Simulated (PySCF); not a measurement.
The cost of calculations on C6H4F3

C6H4F3 (SMILES FC(F)(F)[c-]1cccc1) has 13 atoms, and is taken here with a charge of −1 and with spin multiplicity 1. A TDDFT calculation at the PBE0/def2-SVPD level (221 basis functions) finished in 34 s in PySCF, on 1 thread of an Arm Neoverse V2. Every run below took under a minute.

Neighbour distances: C–F 1.36 to 1.40 Å, C–C 1.38 to 1.45 Å, C–H 1.08 Å. TDDFT calculations with polarisability, computed with PySCF 2.14.0 (with in-house routines). Settings: density fitting. Each run used 1 thread of an Arm Neoverse V2.

Method   Basis                      Lowest singlet excitation (eV)  HOMO–LUMO gap (eV)  Wall time  Notes
PBE0     def2-SVPD (221 functions)  4.57                            5.58                34 s       6 singlets and 2 triplets
ωB97X-D  IGLO-II (222 functions)    6.08                            10.36               24 s       3 singlets; Tamm–Dancoff

No cost ratio is given, since the runs differ in settings.

Times are wall-clock times, each measured once on a host shared with other jobs, which makes it rough. The results hold for the settings shown, and need not be converged.
